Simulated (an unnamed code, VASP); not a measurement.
# Timings for BePb2P2: r²SCAN

The system is a crystal of composition BePb2P2. A relaxation of cell and atoms at the r²SCAN+rVV10 level (5 atoms, 12×12×2 k mesh) needed 2.2 min in the unnamed code, on 2 threads of an AMD EPYC (Zen 3).

Starting cell: 5 atoms, space group P-3m1, edges of 3.504, 3.504 and 10.107 Å, angles of 90°, 90° and 120°, 21.49 Å³ per atom. Relaxation of cell and atoms, computed with the unnamed code. Settings: plane waves to 500 eV with PAW; a 12×12×2 k mesh; no spin polarisation. r²SCAN+rVV10 took 2.2 min on 2 threads of an AMD EPYC (Zen 3). Result: relaxed volume 22.39 Å³/atom, no gap.

Another cell: 10 atoms, edges of 3.460, 6.526 and 11.818 Å, angles of 88.8°, 89.6° and 122°, 22.63 Å³ per atom. Single point with forces and stress, computed with VASP 6.6.1. Settings: plane waves to 600 eV with PAW (Be, P, Pb_d); a 6×6×2 k mesh; no spin polarisation; PBEsol. Result: no gap, pressure 0.0 GPa, largest force 0.043 eV/Å.

The r²SCAN+rVV10 run was launched with `dft run input.yaml --threads 2 --pin off --max-ram 2211MiB --backend cpu --events-out ev --progress --plain --runs-dir out`.

Times are wall-clock times, each measured once on a shared host, where other jobs can slow it. The times of the unnamed code are those of a development build of December 2026. Results belong to these settings; their convergence is not shown here.
